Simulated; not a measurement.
# How long does r²SCAN take for C2H5CaF?

C2H5CaF has 9 atoms, and is taken here as neutral and with spin multiplicity 1. A run at the r²SCAN-D4/def2-SVP level (91 basis functions) needed 1.5 s, on 2 threads of an Arm Neoverse V2.

Neighbour distances include: Ca–F 1.86 Å, Ca–C 2.64 to 2.86 Å, C–C 1.20 Å, Ca–H 1.70 Å. No bond of normal length joins C2H3CaF, H and H, which come within 0.82 Å. Single points, run with an electronic-structure code. Each run used 2 threads of an Arm Neoverse V2.

| Method | Basis | Energy (hartree) | Wall time | Notes |
| --- | --- | --- | --- | --- |
| r²SCAN-D4 | def2-SVP (91 functions) | −856.20516 | 1.5 s | no search from other starts |
| HF | STO-3G (33 functions) | −845.37124 | 0.15 s |  |

No ratio is drawn from the two times, since the runs differ in settings.

The r²SCAN-D4/def2-SVP run was launched with `dft run input.yaml --threads 2 --pin off --max-ram 4350MiB --events-out events.jsonl --progress --plain --runs-dir runs`.

Each time is the wall time of a single run on a shared host, where other jobs can slow it. The times of the program are those of a development build of December 2026. Unless noted, its times include a search for a lower state from other starts. Results belong to these settings; their convergence is not shown here.
